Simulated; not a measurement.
# Ag3BO3 at 3 levels of theory: results, times and hardware

The system is a crystal of composition Ag3BO3. A run at the HSE06 level (7 atoms, 6×6×6 k mesh) finished in 2.3 min, on one NVIDIA H100 GPU and 2 threads of an AMD EPYC 7R13 (Zen 3). Every run below took under five minutes.

Cell: 7 atoms, space group R32, edges of 5.914 Å, angles of 116.9°, 13.34 Å³ per atom. Single points with forces, stress and bands on a path, computed with an electronic-structure code. Settings: no spin polarisation.

| Method | Basis | k mesh | Gap (eV) | Pressure (GPa) | Largest force (eV/Å) | Wall time | Hardware | Notes |
| --- | --- | --- | --- | --- | --- | --- | --- | --- |
| PBE | PAW, 420 eV | 8×8×8 | none | 3.8 | 0.228 | 26 s | 2 threads, AMD EPYC 7R13 (Zen 3) |  |
| r²SCAN | PAW, 500 eV | 8×8×8 | none | 0.0 | 0.005 | 43 s | 2 threads, AMD EPYC 7R13 (Zen 3) | also fields on a grid |
| HSE06 | PAW, 420 eV | 6×6×6 | none | 1.5 | 0.221 | 2.3 min | 1 × NVIDIA H100 + 2 threads, AMD EPYC 7R13 (Zen 3) | also fields on a grid |

No ratio to PBE is drawn for r²SCAN or HSE06, since the runs differ in hardware or settings.

Starting cell: 7 atoms, space group R32, edges of 5.945 Å, angles of 116.6°, 13.99 Å³ per atom. Relaxation of cell and atoms, computed with an electronic-structure code. Settings: plane waves to 500 eV with PAW; an 8×8×8 k mesh; no spin polarisation. r²SCAN took 2.0 min on 2 threads of an AMD EPYC 7R13 (Zen 3). Result: relaxed volume 13.34 Å³/atom, no gap.

The r²SCAN (relaxation) run was launched with `dft run input.yaml --threads 2 --pin off --max-ram 18432MiB --backend cpu --events-out ev --progress --plain --runs-dir out`.

Times are wall-clock times, each measured once on a host shared with other jobs, which makes it rough. Other jobs may have used the GPU too. The program was a development build of December 2026, and later builds may differ in speed. The results hold for the settings shown, and need not be converged.
